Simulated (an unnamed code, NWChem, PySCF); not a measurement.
Timings for C8H10: PBE, MP2 and more

C8H10 (SMILES CCc1ccccc1) has 18 atoms, and is taken here as neutral and with spin multiplicity 1. A run at the MP2/cc-pVTZ-DK level (372 basis functions) took 39 s in the unnamed code, on 4 threads of an Intel Xeon at 2.5 GHz (Skylake/Cascade Lake).

Neighbour distances: C–C 1.39 to 1.53 Å, C–H 1.08 to 1.09 Å. Single points, run with the unnamed code. Each one ran with 4 threads of an Intel Xeon at 2.5 GHz (Skylake/Cascade Lake).

Method   Basis                       Energy (hartree)  Dipole (D)  Wall time  Notes
LDA      def2-TZVPD (386 functions)  −308.08304        0.44        15 s       also forces
PBE      def2-TZVPD (386 functions)  −310.56334        0.42        20 s       also forces
r²SCAN   def2-TZVPD (386 functions)  −310.79730        0.43        33 s       also forces
HF       def2-TZVPD (386 functions)  −308.88274        0.41        42 s       also forces
B3LYP    def2-TZVPD (386 functions)  −310.99745        0.41        36 s       also forces
PBE0     def2-TZVPD (386 functions)  −310.60569        0.42        35 s       also forces
ωB97M-V  def2-TZVPD (386 functions)  −310.83884        0.39        73 s       also forces
B2PLYP   def2-TZVPP (380 functions)  −310.70367        –           32 s
MP2      cc-pVTZ-DK (372 functions)  −310.29653        –           39 s       scalar-relativistic
CCSD(T)  cc-pVDZ (154 functions)     −309.97992        –           87 s

At the same numerical settings on the same kind of machine, r²SCAN/def2-TZVPD took about 1.7 times as long as PBE/def2-TZVPD, and ωB97M-V/def2-TZVPD about 3.6 times. No ratio to PBE/def2-TZVPD is drawn for B2PLYP/def2-TZVPP, MP2/cc-pVTZ-DK or CCSD(T)/cc-pVDZ, since the runs differ in settings.

Neighbour distances: C–C 1.39 to 1.53 Å, C–H 1.08 to 1.09 Å. NMR calculations, run with PySCF 2.14.0 (with in-house routines). Settings: pcSseg-2 (428 functions); density fitting. Each run used 2 threads of an Intel Xeon at 2.5 GHz.

Method   Mean C shielding (ppm)  Mean H shielding (ppm)  HOMO–LUMO gap (eV)
KT3      79.2                    27.10                   4.98
ωB97X-D  72.4                    26.96                   10.28

Neighbour distances: C–C 1.39 to 1.53 Å, C–H 1.08 to 1.09 Å. Single points, computed with NWChem 7.3.0.

Method  Basis                      Energy (hartree)  HOMO–LUMO gap (eV)  Dipole (D)  Hardware                                               Notes
BLYP    6-311+G** (236 functions)  −310.79572        4.91                0.39        1 thread, Intel Xeon 6975P-C (Granite Rapids)          also forces
PBE0    def2-SVP (162 functions)   −310.27965        6.96                0.37        1 thread, AMD EPYC 9R14 (Zen 4)                        also forces
B2PLYP  pcseg-1 (162 functions)    −310.45274        –                   –           1 thread, Intel Xeon Platinum 8488C (Sapphire Rapids)  8 frozen orbitals

No ratio to BLYP/6-311+G** is drawn for PBE0/def2-SVP or B2PLYP/pcseg-1, since the runs differ in hardware and settings.

The MP2/cc-pVTZ-DK run was launched with:
    dft run input.yaml --threads 4 --pin off --max-ram 11264MiB --backend cpu --events-out ev --progress --plain --runs-dir out

Times are wall-clock times, each measured once on a host shared with other jobs, which makes it rough. The times of the unnamed code are those of a development build of December 2026. Unless noted, its times include a search for a lower state from other starts. Results belong to these settings; their convergence is not shown here.
